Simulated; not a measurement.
Si2NH2Cl2 at 2 levels of theory: results, times and hardware

Si2NH2Cl2 (SMILES N=[Si](Cl)[SiH]Cl) has 7 atoms, and is taken here as neutral and with spin multiplicity 2. A run at the r²SCAN-D4/def2-SVP level (96 basis functions) took 4.8 s, on 2 threads of an Arm Neoverse V2. Every run below took under ten seconds.

Neighbour distances include: Si–Cl 2.02 to 2.04 Å, Si–Si 2.28 Å, Si–N 1.62 Å, Si–H 1.47 Å. Single points, run with an electronic-structure code. Settings: unrestricted. Each one ran with 2 threads of an Arm Neoverse V2.

Method     Basis                    Energy (hartree)  Wall time  Notes
r²SCAN-D4  def2-SVP (96 functions)  −1554.71277       4.8 s      no search from other starts
HF         STO-3G (43 functions)    −1535.28363       1.4 s

No ratio is drawn from the two times, since the runs differ in settings. ⟨S²⟩ of the unrestricted determinant reaches 1.32, against 0.75 for a pure spin state.

The r²SCAN-D4/def2-SVP run was launched with:
    dft run input.yaml --threads 2 --pin off --max-ram 4350MiB --events-out events.jsonl --progress --plain --runs-dir runs

Each time is the wall time of a single run on a host shared with other jobs, which makes it rough. The program was a development build of December 2026, and later builds may differ in speed. Unless noted, its times include a search for a lower state from other starts. Results belong to these settings; their convergence is not shown here.
